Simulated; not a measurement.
# CH4OSiTe at 8 levels of theory: results, times and hardware

CH4OSiTe (SMILES O[SiH]1C[Te]1) has 8 atoms, and is taken here as neutral and with spin multiplicity 1. A run at the CCSD(T)/def2-TZVPP level (210 basis functions) took 68 s, on 4 threads of an Arm Neoverse V2. Every run below took under five minutes.

Neighbour distances include: Si–Te 2.43 Å, C–Te 2.25 Å, Si–O 1.63 Å, Si–C 1.83 Å. Single points, computed with an electronic-structure code. Settings: core potential. Each run used 4 threads of an Arm Neoverse V2.

| Method | Basis | Energy (hartree) | Correlation energy (hartree) | HOMO–LUMO gap (eV) | Dipole (D) | Wall time | Notes |
| --- | --- | --- | --- | --- | --- | --- | --- |
| PBE-D4 | def2-TZVPP (210 functions) | −673.08262 | – | 3.30 | 1.22 | 1.6 s | also forces |
| r²SCAN-D4 | def2-TZVPP (210 functions) | −673.38660 | – | 3.70 | 1.33 | 3.0 s | also forces |
| PBE0-D4 | def2-TZVPP (210 functions) | −673.13213 | – | 5.13 | – | 1.9 s |  |
| ωB97M-V | def2-TZVPP (210 functions) | −673.27197 | – | 9.03 | 1.24 | 7.5 s | also forces |
| ωB97X-V | def2-TZVPP (210 functions) | −673.26278 | – | 9.30 | – | 5.5 s |  |
| B2PLYP | def2-TZVPP (210 functions) | −672.98359 | – | – | – | 3.4 s | 11 frozen orbitals |
| MP2 | def2-QZVPP (386 functions) | −672.31230 | −1.19443 | – | – | 10 s | 11 frozen orbitals |
| CCSD(T) | def2-TZVPP (210 functions) | −672.12379 | −1.02217 | – | – | 68 s | 11 frozen orbitals |

On like hardware and at like settings, r²SCAN-D4/def2-TZVPP took about 2.0 times as long as PBE-D4/def2-TZVPP, and ωB97M-V/def2-TZVPP about 4.8 times. No ratio to PBE-D4/def2-TZVPP is drawn for the other higher levels, since the runs differ in settings.

The CCSD(T)/def2-TZVPP run was launched with `dft run in.yaml --threads 4 --pin off --events-out ev --progress --plain --max-ram 10444MiB`.

Each time is the wall time of a single run on a host shared with other jobs, which makes it rough. The program was a development build of December 2026, and later builds may differ in speed. Unless noted, its times include a search for a lower state from other starts. Results belong to these settings; their convergence is not shown here.
